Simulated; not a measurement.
# The cost of calculations on BSiH4SO

BSiH4SO has 8 atoms, and is taken here with a charge of +1 and with spin multiplicity 1. A run at the LC-ωPBE/6-31G* level (72 basis functions) finished in 0.80 s, on 4 threads of an Arm Neoverse V1.

Neighbour distances include: Si–O 1.66 Å, B–S 1.80 Å, B–O 1.33 Å, S–H 1.34 Å. Single points, run with an electronic-structure code. Each run used 4 threads of an Arm Neoverse V1.
- RPBE (def2-mTZVPP, 117 functions; unrestricted): 1.5 s; energy −789.90157 hartree
- LC-ωPBE (6-31G*, 72 functions): 0.80 s; energy −789.58223 hartree

No cost ratio is given, since the runs differ in settings.

The LC-ωPBE/6-31G* run was launched with `dft run in.yaml --threads 4 --pin off --events-out ev --progress --plain --max-ram 10444MiB`.

Times are wall-clock times, each measured once on a shared host, where other jobs can slow it. The program was a development build of December 2026, and later builds may differ in speed. Unless noted, its times include a search for a lower state from other starts. Results belong to these settings; their convergence is not shown here.
